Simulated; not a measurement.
C9H16: results and run times by method

C9H16 (SMILES CCC#CCCCCC) has 25 atoms, and is taken here as neutral and with spin multiplicity 1. A run at the CCSD(T)/def2-TZVPP level (503 basis functions) needed 56 s, on one NVIDIA H100 GPU and 4 threads of an AMD EPYC 7R13 (Zen 3). Every run below took under a minute.

Neighbour distances: C–C 1.20 to 1.53 Å, C–H 1.09 to 1.10 Å. Single points, run with an electronic-structure code. Each run used one NVIDIA H100 GPU and 4 threads of an AMD EPYC 7R13 (Zen 3).

Method      Basis                       Energy (hartree)  Correlation energy (hartree)  HOMO–LUMO gap (eV)  Dipole (D)  Wall time  Notes
LDA         def2-TZVPP (503 functions)  −349.32493        –                             6.01                –           8.5 s
revPBE-D4   def2-TZVPP (503 functions)  −352.62008        –                             6.06                –           9.5 s
B97M-V      def2-TZVPP (503 functions)  −352.68530        –                             6.48                –           17 s
r²SCAN-D4   def2-TZVPP (503 functions)  −352.44982        –                             6.71                0.20        12 s       also forces
HSE06-D4    def2-TZVPP (503 functions)  −352.22309        –                             7.31                –           8.5 s
PBE0-D4     def2-TZVPP (503 functions)  −352.24659        –                             8.08                –           9.0 s
r²SCANh-D4  def2-TZVPP (503 functions)  −352.43851        –                             7.48                –           7.0 s
PBE-QIDH    def2-TZVPP (503 functions)  −352.18370        –                             –                   –           12 s       9 frozen orbitals
MP2         def2-QZVPP (993 functions)  −351.84621        −1.61817                      –                   –           8.5 s      9 frozen orbitals
RPA@PBE     def2-TZVPP (503 functions)  −352.66611        −2.53511                      –                   –           9.5 s      9 frozen orbitals
CCSD(T)     def2-TZVPP (503 functions)  −351.88553        −1.67337                      –                   –           56 s       9 frozen orbitals

No ratio to LDA/def2-TZVPP is drawn for the higher levels, because of different settings or a GPU on a shared host.

The CCSD(T)/def2-TZVPP run was launched with:
    dft run in.yaml --threads 4 --pin off --events-out ev --progress --plain --max-ram 66560MiB --backend cuda --devices 0, --max-vram 37GiB

Times are wall-clock times, each measured once on a shared host, where other jobs can slow it. Other jobs may have used the GPU too. The program was a development build of December 2026, and later builds may differ in speed. Unless noted, its times include a search for a lower state from other starts. Results belong to these settings; their convergence is not shown here.
